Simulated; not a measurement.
# How long does PBE0 take for AlNH4OClF?

AlNH4OClF has 9 atoms, and is taken here as neutral and with spin multiplicity 1. A geometry optimisation at the PBE0/def2-SVP level (98 basis functions) took 28 s, on 2 threads of an Arm Neoverse V1. Every run below took under a minute.

Neighbour distances at the start include: Al–Cl 2.09 Å, Al–F 1.66 Å, Al–N 1.86 Å, O–H 0.96 to 0.99 Å. No bond of normal length joins AlNH2ClF and H2O, which come within 2.26 Å. Geometry optimisation, run with an electronic-structure code. Settings: def2-SVP (98 functions). PBE0 took 28 s on 2 threads of an Arm Neoverse V1. Result: energy −934.17171 hartree, dipole 4.43 D.

Neighbour distances at the start include: Al–Cl 2.10 Å, Al–F 1.66 Å, Al–N 1.87 Å, O–H 0.98 to 1.00 Å. No bond of normal length joins AlNH2ClF and H2O, which come within 2.26 Å. Geometry optimisation, computed with an electronic-structure code. Settings: def2-mTZVP (118 functions). PBE took 22 s on 4 threads of an Arm Neoverse V2. Result: energy −934.60798 hartree, dipole 4.33 D.

The PBE0/def2-SVP run was launched with `dft run input.yaml --threads 2 --pin off --max-ram 3072MiB --backend cpu --events-out ev --progress --plain --runs-dir out`.

Times are wall-clock times, each measured once on a shared host, where other jobs can slow it. The program was a development build of December 2026, and later builds may differ in speed. Unless noted, its times include a search for a lower state from other starts. The results hold for the settings shown, and need not be converged.
